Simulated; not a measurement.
# Sr4Se4 at 3 levels of theory: results, times and hardware

Sr4Se4 has 8 atoms, and is taken here with a charge of +1 and with spin multiplicity 2. A run at the PBE0-D4/def2-TZVP level (324 basis functions) needed 2.6 min, on 4 threads of an Arm Neoverse V1.

Neighbour distances: Sr–Sr 3.96 Å, Sr–Se 2.95 Å. Single points, computed with an electronic-structure code. Settings: def2-TZVP (324 functions); unrestricted; no search from other starts; core potential. Each one ran with 4 threads of an Arm Neoverse V1.
- PBE-D4 (started from an earlier run): 1.9 min; energy −9727.99336 hartree
- r²SCAN-D4 (started from an earlier run): 5.7 min; energy −9729.45524 hartree
- PBE0-D4: 2.6 min; energy −9728.27571 hartree

No ratio to PBE-D4 is drawn for r²SCAN-D4 or PBE0-D4, because of different settings or a start from an earlier run.

The PBE0-D4 run was launched with `dft run in.yaml --threads 4 --pin off --events-out ev --progress --plain --max-ram 6963MiB`.

Each time is the wall time of a single run on a shared host, where other jobs can slow it. The times of the program are those of a development build of December 2026. Results belong to these settings; their convergence is not shown here.
